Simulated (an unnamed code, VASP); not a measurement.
# How long does r²SCAN take for YRhN2?

The system is a crystal of composition YRhN2. A relaxation of cell and atoms at the r²SCAN+rVV10 level (4 atoms, 8×8×8 k mesh) needed 95 s in the unnamed code, on 2 threads of an Arm Neoverse V1.

Starting cell: 4 atoms, space group R3m, edges of 5.923 Å, angles of 33.9°, 14.40 Å³ per atom. Relaxation of cell and atoms, run with the unnamed code. Further output: fields on a grid. Settings: plane waves to 500 eV with PAW; an 8×8×8 k mesh; no spin polarisation. r²SCAN+rVV10 took 95 s on 2 threads of an Arm Neoverse V1. Result: relaxed volume 14.65 Å³/atom, no gap.

Another cell: 8 atoms, space group Cm, edges of 5.844, 11.226 and 5.845 Å, angles of 39.2°, 34.6° and 39.2°, 15.91 Å³ per atom. Single point with forces, stress and fields on a grid, run with VASP 6.6.1. Settings: plane waves to 600 eV with PAW (N, Rh_pv, Y_sv); a 6×4×6 k mesh; no spin polarisation; PBEsol. Result: no gap, pressure −0.2 GPa, largest force 0.019 eV/Å.

The r²SCAN+rVV10 run was launched with `dft run input.yaml --threads 2 --pin off --max-ram 2211MiB --backend cpu --events-out ev --progress --plain --runs-dir out`.

Times are wall-clock times, each measured once on a host shared with other jobs, which makes it rough. The times of the unnamed code are those of a development build of December 2026. Results belong to these settings; their convergence is not shown here.
